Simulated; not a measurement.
# What PBE and CCSD(T) cost for Al9

Al9 has 9 atoms, and is taken here with a charge of +1 and with spin multiplicity 1. A run at the CCSD(T)/def2-SVP level (162 basis functions) needed 24 s, on 4 threads of an Arm Neoverse V2, building on an earlier run. Every run below took under a minute.

Neighbour distances: Al–Al 2.50 to 2.86 Å. Single points, computed with an electronic-structure code. Each one ran with 4 threads of an Arm Neoverse V2.

| Method | Basis | Energy (hartree) | Correlation energy (hartree) | HOMO–LUMO gap (eV) | Wall time | Notes |
| --- | --- | --- | --- | --- | --- | --- |
| BLYP-D4 | def2-TZVP (333 functions) | −2181.80643 | – | 0.92 | 9.5 s | no search from other starts; started from an earlier run |
| PBE-D4 | def2-TZVP (333 functions) | −2180.60120 | – | 0.96 | 9.5 s | no search from other starts; started from an earlier run |
| r²SCAN-D4 | def2-TZVP (333 functions) | −2181.52266 | – | 1.11 | 23 s | no search from other starts; started from an earlier run |
| BHLYP-D4 | def2-TZVP (333 functions) | −2181.71416 | – | 3.36 | 28 s | no search from other starts; started from an earlier run |
| PBE0-D3(BJ)-ATM | cc-pVTZ-DK (306 functions) | −2184.74240 | – | – | 18 s |  |
| B2PLYP | def2-TZVP (333 functions) | −2180.68244 | – | – | 28 s | 45 frozen orbitals; no search from other starts; started from an earlier run |
| MP2 | def2-TZVP (333 functions) | −2177.72743 | −0.71839 | – | 18 s | 45 frozen orbitals; no search from other starts; started from an earlier run |
| RPA@PBE | def2-TZVP (333 functions) | −2178.08359 | −1.18102 | – | 20 s | 45 frozen orbitals; no search from other starts; started from an earlier run |
| CCSD(T) | def2-SVP (162 functions) | −2176.92527 | −0.67850 | – | 24 s | 45 frozen orbitals; no search from other starts; started from an earlier run |

No ratio to PBE-D4/def2-TZVP is drawn for the higher levels, because of different settings or a start from an earlier run.

The CCSD(T)/def2-SVP run was launched with `dft run in.yaml --threads 4 --pin off --events-out ev --progress --plain --max-ram 4787MiB`.

Each time is the wall time of a single run on a host shared with other jobs, which makes it rough. The program was a development build of December 2026, and later builds may differ in speed. Unless noted, its times include a search for a lower state from other starts. The results hold for the settings shown, and need not be converged.
